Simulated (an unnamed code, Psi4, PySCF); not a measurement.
# The cost of calculations on HI

HI (SMILES I) has 2 atoms, and is taken here as neutral and with spin multiplicity 1. A run at the CCSD(T)/def2-QZVP level (112 basis functions) finished in 47 s in the unnamed code, on 1 thread of an Arm Neoverse V1.

Neighbour distances: I–H 1.61 Å. Single points, run with the unnamed code. Each one ran with 1 thread of an Arm Neoverse V1.

| Method | Basis | Energy (hartree) | Correlation energy (hartree) | HOMO–LUMO gap (eV) | Wall time | Notes |
| --- | --- | --- | --- | --- | --- | --- |
| BLYP | def2-TZVPPD (76 functions) | −298.25136 | – | 4.87 | 2.9 s | core potential |
| SVWN5 | def2-TZVPPD (76 functions) | −297.88357 | – | 5.04 | 2.1 s | core potential |
| r²SCAN | def2-TZVPPD (76 functions) | −298.42108 | – | 5.65 | 5.1 s | core potential |
| HF | def2-TZVPPD (76 functions) | −297.24284 | – | 11.95 | 1.5 s | core potential |
| B3LYP | def2-TZVPPD (76 functions) | −298.40609 | – | 6.48 | 3.3 s | core potential |
| PBE0 | def2-TZVPPD (76 functions) | −298.31851 | – | 7.02 | 2.8 s | core potential |
| ωB97M-V | def2-TZVPPD (76 functions) | −298.28365 | – | 10.82 | 19 s | core potential |
| B2PLYP | def2-TZVPPD (76 functions) | −298.13900 | – | – | 3.9 s | 4 frozen orbitals; core potential |
| MP2 | def2-TZVPPD (76 functions) | −297.75172 | −0.50888 | – | 1.7 s | 4 frozen orbitals; core potential |
| RPA@PBE | def2-TZVPPD (76 functions) | −297.88125 | −0.64829 | – | 4.5 s | 4 frozen orbitals; core potential |
| CCSD(T) | def2-TZVPPD (76 functions) | −297.73931 | −0.49647 | – | 4.5 s | 4 frozen orbitals; core potential |
| CCSD(T) | def2-QZVP (112 functions) | −297.89430 | −0.65027 | – | 47 s | 4 frozen orbitals; core potential; also forces |
| CCSDT | STO-3G (28 functions) | −6851.27501 | −0.02032 | – | 0.28 s | 18 frozen orbitals |
| CCSDT(Q) | STO-3G (28 functions) | −6851.27501 | −0.02032 | – | 0.30 s | 18 frozen orbitals |
| CCSDTQ | STO-3G (28 functions) | −6851.27501 | −0.02032 | – | 3.6 s | 18 frozen orbitals |
| full CI | STO-3G (28 functions) | −6851.27501 | – | – | 0.22 s | 18 frozen orbitals |

On like hardware and at like settings, B2PLYP/def2-TZVPPD took about 1.4 times as long as BLYP/def2-TZVPPD, MP2/def2-TZVPPD about 0.58 times and RPA@PBE/def2-TZVPPD about 1.6 times. A ratio under one can come from fewer iterations or a quieter host. No ratio to BLYP/def2-TZVPPD is drawn for some of the others, since the runs differ in settings. MP2/def2-TZVPPD gives 102 % of the correlation energy of CCSD(T)/def2-TZVPPD.

Neighbour distances at the start: I–H 1.61 Å. Geometry optimisations, run with the unnamed code. Settings: def2-TZVPP (64 functions); core potential.

| Method | Energy (hartree) | Correlation energy (hartree) | Dipole (D) | Wall time | Hardware | Notes |
| --- | --- | --- | --- | --- | --- | --- |
| PBE-D4 | −298.29184 | – | 0.46 | 4.7 s | 1 thread, Arm Neoverse N1 |  |
| r²SCAN-D4 | −298.42090 | – | 0.51 | 9.4 s | 1 thread, Arm Neoverse N1 |  |
| B3LYP-D4 | −298.40631 | – | 0.45 | 5.5 s | 1 thread, Arm Neoverse N1 |  |
| B2PLYP | −298.13822 | – | – | 17 s | 1 thread, Arm Neoverse N1 | 4 frozen orbitals |
| MP2 | −297.75005 | −0.50743 | – | 12 s | 1 thread, Arm Neoverse N1 | 4 frozen orbitals |
| CCSD(T) | −297.73746 | −0.49483 | – | 13 s | 2 threads, Arm Neoverse V2 | 4 frozen orbitals |

No ratio to PBE-D4 is drawn for the higher levels, because of different hardware or settings or possibly different numbers of steps. MP2 gives 103 % of the correlation energy of CCSD(T).

Neighbour distances: I–H 1.61 Å. Single points, run with Psi4 1.11. Settings: def2-TZVPPD (76 functions); core potential.

| Method | Energy (hartree) | Correlation energy (hartree) | HOMO–LUMO gap (eV) | Dipole (D) | Hardware | Notes |
| --- | --- | --- | --- | --- | --- | --- |
| PBE | −298.29180 | – | 5.01 | 0.41 | 1 thread, Intel Xeon 6975P-C (Granite Rapids) |  |
| TPSS | −298.19790 | – | 5.24 | 0.40 | 1 thread, Intel Xeon 6975P-C (Granite Rapids) |  |
| HF | −297.24284 | – | 11.95 | 0.54 | 1 thread, Intel Xeon Platinum 8375C (Ice Lake) |  |
| ωB97M-V | −298.28363 | – | 10.82 | 0.45 | 1 thread, Intel Xeon 6975P-C (Granite Rapids) |  |
| B2PLYP | −298.13899 | – | – | – | 1 thread, Intel Xeon 6975P-C (Granite Rapids) | 4 frozen orbitals |
| MP2 | −297.75172 | −0.50888 | – | – | 1 thread, Intel Xeon Platinum 8375C (Ice Lake) | 4 frozen orbitals |
| MP3 | −297.72132 | −0.47848 | – | – | 1 thread, Intel Xeon 6975P-C (Granite Rapids) | 4 frozen orbitals |
| CCSD(T) | −297.73931 | −0.49647 | – | – | 1 thread, Intel Xeon Platinum 8259CL (Cascade Lake) | 4 frozen orbitals |

MP2 gives 102 % of the correlation energy of CCSD(T).

Another geometry was used too. Neighbour distances: I–H 1.62 Å. Single points, run with PySCF 2.14.0 (with in-house routines). Settings: def2-TZVP (56 functions); density fitting; core potential. Each run used 1 thread of an Arm Neoverse V2.

| Method | Energy (hartree) | HOMO–LUMO gap (eV) | Dipole (D) |
| --- | --- | --- | --- |
| PBE-D3(BJ) | −298.29136 | 5.03 | 0.47 |
| r²SCAN-D3(BJ) | −298.42025 | 5.63 | 0.52 |
| HF | −297.24188 | 12.86 | 0.56 |
| PBE0-D3(BJ) | −298.31799 | 7.10 | 0.51 |

No ratio to PBE-D3(BJ) is drawn for r²SCAN-D3(BJ) or PBE0-D3(BJ), because of different settings or a very short run.

The CCSD(T)/def2-QZVP run was launched with `dft run in.yaml --threads 1 --pin off --max-ram 2610MiB --events-out events.jsonl --progress --plain --runs-dir runs`.

Each time is the wall time of a single run on a host shared with other jobs, which makes it rough. The unnamed code was a development build of December 2026, and later builds may differ in speed. Unless noted, its times include a search for a lower state from other starts. Results belong to these settings; their convergence is not shown here.
